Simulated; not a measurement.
# How long does HSE06 take for Ga5Si26P5?

The system is an interface cell of composition Ga5Si26P5. A run at the HSE06 level (36 atoms, 4×3×1 k mesh) finished in 31 s, on one NVIDIA GB300 GPU and 8 threads of an Arm Neoverse V2.

Cell: 36 atoms, edges of 3.842, 5.433 and 34.592 Å, angles of 90°. Single points with forces, populations and analysis of states, computed with an electronic-structure code. Settings: a 4×3×1 k mesh; no spin polarisation. Each run used one NVIDIA GB300 GPU and 8 threads of an Arm Neoverse V2.
- r²SCAN (plane waves to 500 eV with PAW): 3.8 s; gap 0.91 eV, largest force 0.042 eV/Å
- HSE06 (plane waves to 420 eV with PAW): 31 s; gap 1.28 eV, largest force 0.110 eV/Å

No cost ratio is given, since the runs differ in settings.

The HSE06 run was launched with `dft run in.yaml --threads 8 --pin off --max-ram 118750MiB --runs-dir r --events-out ev --progress --plain --backend cuda --devices 0,`.

Each time is the wall time of a single run on a host shared with other jobs, which makes it rough. Other jobs may have used the GPU too. The times of the program are those of a development build of December 2026. Gaps lie between the cell's highest filled and lowest empty level on the k mesh. Results belong to these settings; their convergence is not shown here.
